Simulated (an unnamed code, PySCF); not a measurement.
# Timings for C4H5F4N: r²SCAN, CCSD(T) and more

C4H5F4N (SMILES C=NC(CF)C(F)(F)F) has 14 atoms, and is taken here as neutral and with spin multiplicity 1. A run at the CCSD(T)/def2-SVP level (151 basis functions) took 2.3 min in the unnamed code, on 2 threads of an Arm Neoverse V2.

Neighbour distances: C–F 1.35 to 1.38 Å, C–N 1.27 to 1.45 Å, C–C 1.53 Å, C–H 1.11 to 1.12 Å. Single points, computed with the unnamed code. Hardware for each run: 2 threads of an Arm Neoverse V2.
- MP2 (def2-TZVPP, 349 functions; 9 frozen orbitals): 24 s; energy −608.66397 hartree, correlation energy −1.84249 hartree
- CCSD(T) (def2-SVP, 151 functions; 9 frozen orbitals): 2.3 min; energy −607.60606 hartree, correlation energy −1.51980 hartree

No cost ratio is given, since the runs differ in settings.

Another geometry was used too. Neighbour distances: C–F 1.28 to 1.45 Å, C–N 1.25 to 1.46 Å, C–C 1.56 to 1.57 Å, C–H 1.04 to 1.14 Å. The geometry need not be a minimum. NMR calculation, run with PySCF 2.14.0 (with in-house routines). Settings: pcSseg-1 (178 functions); density fitting; PBE0. Result: mean C shielding 63.2 ppm, mean H shielding 24.97 ppm, HOMO–LUMO gap 7.09 eV.

Another geometry was used too. Neighbour distances: C–F 1.34 to 1.36 Å, C–N 1.25 to 1.44 Å, C–C 1.53 to 1.54 Å, C–H 1.08 to 1.11 Å. Single point, computed with the unnamed code. Settings: def2-SVP (151 functions); no search from other starts. r²SCAN-D4 took 3.9 s on 2 threads of an Arm Neoverse V2. Result: energy −608.78201 hartree.

The CCSD(T)/def2-SVP run was launched with `dft run input.yaml --threads 2 --pin off --max-ram 5220MiB --events-out events.jsonl --progress --plain --runs-dir runs`.

Times are wall-clock times, each measured once on a host shared with other jobs, which makes it rough. The times of the unnamed code are those of a development build of December 2026. Unless noted, its times include a search for a lower state from other starts. Results belong to these settings; their convergence is not shown here.
